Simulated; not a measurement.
# C3H4BeO: results and run times by method

C3H4BeO (SMILES [Be]1[CH]=CC[O]1) has 9 atoms, and is taken here as neutral and with spin multiplicity 1. A run at the CCSD(T)/def2-SVP level (85 basis functions) took 7.5 s, on 1 thread of an Arm Neoverse V1.

Neighbour distances include: C–O 1.42 Å, C–C 1.36 to 1.52 Å, Be–O 1.47 Å, Be–C 1.65 Å. Single points, computed with an electronic-structure code. Each one ran with 1 thread of an Arm Neoverse V1.

| Method | Basis | Energy (hartree) | Correlation energy (hartree) | Wall time | Notes |
| --- | --- | --- | --- | --- | --- |
| MP2 | def2-TZVPP (199 functions) | −206.28635 | −0.78453 | 5.4 s | 4 frozen orbitals |
| CCSD(T) | def2-SVP (85 functions) | −205.91864 | −0.66346 | 7.5 s | 4 frozen orbitals |

No ratio is drawn from the two times, since the runs differ in settings.

The CCSD(T)/def2-SVP run was launched with `dft run input.yaml --threads 1 --pin off --max-ram 2610MiB --events-out events.jsonl --progress --plain --runs-dir runs`.

Each time is the wall time of a single run on a host shared with other jobs, which makes it rough. The times of the program are those of a development build of December 2026. Unless noted, its times include a search for a lower state from other starts. Results belong to these settings; their convergence is not shown here.
